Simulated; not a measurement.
# What PBE and CCSDT(Q) cost for AlNHS

AlNHS has 4 atoms, and is taken here with a charge of +1 and with spin multiplicity 5, which need not be its ground state. A run at the CCSDT(Q)/cc-pVDZ level (55 basis functions) needed 2.5 min, on 1 thread of an Arm Neoverse N1.

Neighbour distances: Al–S 2.12 Å, Al–N 1.85 Å, N–H 1.02 Å. Single points, computed with an electronic-structure code. Settings: cc-pVDZ (55 functions); unrestricted. Each run used 1 thread of an Arm Neoverse N1.

| Method | Energy (hartree) | Correlation energy (hartree) | Wall time | Notes |
| --- | --- | --- | --- | --- |
| BLYP | −695.54163 | – | 12 s |  |
| PBE | −695.17520 | – | 12 s |  |
| r²SCAN | −695.47129 | – | 25 s |  |
| HF | −694.15493 | – | 6.0 s |  |
| B3LYP | −695.58259 | – | 12 s |  |
| PBE0 | −695.23295 | – | 13 s |  |
| ωB97M-V | −695.48610 | – | 52 s |  |
| B2PLYP | −695.23841 | – | 14 s | 11 frozen orbitals |
| RPA@PBE | −694.59690 | −0.48264 | 21 s | 11 frozen orbitals |
| CCSD(T) | −694.44376 | −0.28883 | 34 s | 11 frozen orbitals |
| CCSDT(Q) | −694.44655 | −0.29161 | 2.5 min | 11 frozen orbitals |

No ratio to PBE is drawn for the higher levels, because of searches for a lower state. CCSDT(Q) lies 2.79 millihartree below CCSD(T). The T1 diagnostic reaches 0.054, so coupled cluster is less dependable here than usual.

The CCSDT(Q) run was launched with `dft run in.yaml --threads 1 --pin off --events-out ev --progress --plain --max-ram 2393MiB`.

Times are wall-clock times, each measured once on a host shared with other jobs, which makes it rough. The program was a development build of December 2026, and later builds may differ in speed. Unless noted, its times include a search for a lower state from other starts. Results belong to these settings; their convergence is not shown here.
